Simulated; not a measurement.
# C2H5Br2Ga at 3 levels of theory: results, times and hardware

C2H5Br2Ga has 10 atoms, and is taken here as neutral and with spin multiplicity 1. A run at the CCSD(T)/def2-SVP level (149 basis functions) needed 73 s, on 2 threads of an Intel Xeon at 2.7 GHz.

Neighbour distances include: Ga–Br 2.99 Å, C–Br 2.00 Å, Ga–C 1.98 Å, Ga–H 1.56 Å. Single points, run with an electronic-structure code. Each one ran with 2 threads of an Intel Xeon at 2.7 GHz.
- MP2 (def2-TZVPP, 276 functions; 29 frozen orbitals): 15 s; energy −7147.87938 hartree, correlation energy −1.12980 hartree
- CCSD(T) (def2-SVP, 149 functions; 29 frozen orbitals): 73 s; energy −7146.79041 hartree, correlation energy −1.01050 hartree

No cost ratio is given, since the runs differ in settings.

Another geometry was used too. Neighbour distances include: Ga–Br 2.59 to 2.85 Å, C–Br 1.98 to 2.02 Å, Ga–C 2.02 to 2.03 Å, Ga–H 1.54 Å. Single point, computed with an electronic-structure code. Settings: def2-SVP (149 functions); no search from other starts. r²SCAN-D4 took 3.3 s on 2 threads of an Intel Xeon at 2.7 GHz. Result: energy −7151.36583 hartree, HOMO–LUMO gap 4.62 eV.

The CCSD(T)/def2-SVP run was launched with `dft run input.yaml --threads 2 --pin off --max-ram 5220MiB --events-out events.jsonl --progress --plain --runs-dir runs`.

Each time is the wall time of a single run on a host shared with other jobs, which makes it rough. The program was a development build of December 2026, and later builds may differ in speed. Unless noted, its times include a search for a lower state from other starts. Results belong to these settings; their convergence is not shown here.
